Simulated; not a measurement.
# What HF and r²SCAN cost for GaGeH4Cl

GaGeH4Cl has 7 atoms, and is taken here as neutral and with spin multiplicity 1. A run at the r²SCAN-D4/def2-SVP level (102 basis functions) finished in 0.97 s, on 2 threads of an Intel Xeon 6975P-C (Granite Rapids). Every run below took under ten seconds.

Neighbour distances: Ge–Cl 2.38 Å, Ga–Cl 2.37 Å, Ge–H 1.73 Å. No bond of normal length joins GaGeH2Cl, H and H, which come within 0.81 Å. Single points, computed with an electronic-structure code. Each run used 2 threads of an Intel Xeon 6975P-C (Granite Rapids).

| Method | Basis | Energy (hartree) | HOMO–LUMO gap (eV) | Wall time | Notes |
| --- | --- | --- | --- | --- | --- |
| r²SCAN-D4 | def2-SVP (102 functions) | −4463.75895 | 3.74 | 0.97 s | no search from other starts |
| HF | STO-3G (49 functions) | −4409.40366 | – | 0.81 s |  |

No ratio is drawn from the two times, since the runs differ in settings.

The r²SCAN-D4/def2-SVP run was launched with `dft run input.yaml --threads 2 --pin off --max-ram 4350MiB --events-out events.jsonl --progress --plain --runs-dir runs`.

Each time is the wall time of a single run on a host shared with other jobs, which makes it rough. The times of the program are those of a development build of December 2026. Unless noted, its times include a search for a lower state from other starts. Results belong to these settings; their convergence is not shown here.
